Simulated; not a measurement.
# InNH2O at 3 levels of theory: results, times and hardware

InNH2O (SMILES [NH2][In+][O-]) has 5 atoms, and is taken here as neutral and with spin multiplicity 1. A run at the CCSD(T)/def2-TZVPP level (140 basis functions) needed 61 s, on 1 thread of an Intel Xeon at 2.5 GHz (Skylake/Cascade Lake). Every run below took under five minutes.

Neighbour distances: In–O 1.85 Å, In–N 2.03 Å, N–H 1.02 Å. Single points, computed with an electronic-structure code. Settings: core potential. Each run used 1 thread of an Intel Xeon at 2.5 GHz (Skylake/Cascade Lake).

| Method | Basis | Energy (hartree) | Correlation energy (hartree) | HOMO–LUMO gap (eV) | Dipole (D) | Wall time | Notes |
| --- | --- | --- | --- | --- | --- | --- | --- |
| PBE0 | def2-TZVPD (151 functions) | −321.18592 | – | 5.00 | 5.44 | 9.0 s | also forces |
| CCSD(T) | def2-TZVPP (140 functions) | −320.45462 | −0.78246 | – | – | 61 s | 6 frozen orbitals |

No cost ratio is given, since the runs differ in settings.

Another geometry was used too. Neighbour distances: In–O 1.82 Å, In–N 2.09 Å, N–H 1.02 Å. Single point, computed with an electronic-structure code. Settings: def2-SVP (64 functions); no search from other starts; core potential. r²SCAN-D4 took 2.5 s on 1 thread of an Intel Xeon at 2.5 GHz (Skylake/Cascade Lake). Result: energy −321.15234 hartree, HOMO–LUMO gap 3.19 eV.

The CCSD(T)/def2-TZVPP run was launched with `dft run input.yaml --threads 1 --pin off --max-ram 2610MiB --events-out events.jsonl --progress --plain --runs-dir runs`.

Times are wall-clock times, each measured once on a host shared with other jobs, which makes it rough. The program was a development build of December 2026, and later builds may differ in speed. Unless noted, its times include a search for a lower state from other starts. Results belong to these settings; their convergence is not shown here.
